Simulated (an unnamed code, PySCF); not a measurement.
C3H11FGaN: results and run times by method

C3H11FGaN (SMILES C[CH](C)[GaH-]([NH3+])[F]) has 17 atoms, and is taken here as neutral and with spin multiplicity 1. A run at the CCSD(T)/def2-SVP level (157 basis functions) took 48 s in the unnamed code, on 4 threads of an Arm Neoverse V2.

Neighbour distances include: Ga–F 1.80 Å, Ga–N 2.14 Å, Ga–C 1.99 Å, C–C 1.53 Å. Single points, computed with the unnamed code. Hardware for each run: 4 threads of an Arm Neoverse V2.

Method   Basis                       Energy (hartree)  Correlation energy (hartree)  Wall time  Notes
MP2      def2-TZVPP (357 functions)  −2198.58540       −1.25902                      9.0 s      14 frozen orbitals
CCSD(T)  def2-SVP (157 functions)    −2197.87428       −1.11590                      48 s       14 frozen orbitals

No ratio is drawn from the two times, since the runs differ in settings.

Another geometry was used too. Neighbour distances include: Ga–F 1.78 Å, Ga–N 2.23 Å, Ga–C 2.06 Å, C–C 1.53 Å. TDDFT calculation with polarisability, run with PySCF 2.14.0 (with in-house routines). Settings: def2-SVPD (229 functions); density fitting; PBE0 (6 singlets and 2 triplets). Result: lowest singlet excitation 5.54 eV, HOMO–LUMO gap 6.53 eV.

Neighbour distances include: Ga–F 1.78 Å, Ga–N 2.23 Å, Ga–C 2.06 Å, C–C 1.53 Å. Single point, run with the unnamed code. Settings: def2-SVP (157 functions); no search from other starts. r²SCAN-D4 took 2.0 s on 4 threads of an Arm Neoverse V2. Result: energy −2199.84451 hartree.

The CCSD(T)/def2-SVP run was launched with:
    dft run input.yaml --threads 4 --pin off --max-ram 7830MiB --events-out events.jsonl --progress --plain --runs-dir runs

Times are wall-clock times, each measured once on a host shared with other jobs, which makes it rough. The unnamed code was a development build of December 2026, and later builds may differ in speed. Unless noted, its times include a search for a lower state from other starts. Results belong to these settings; their convergence is not shown here.
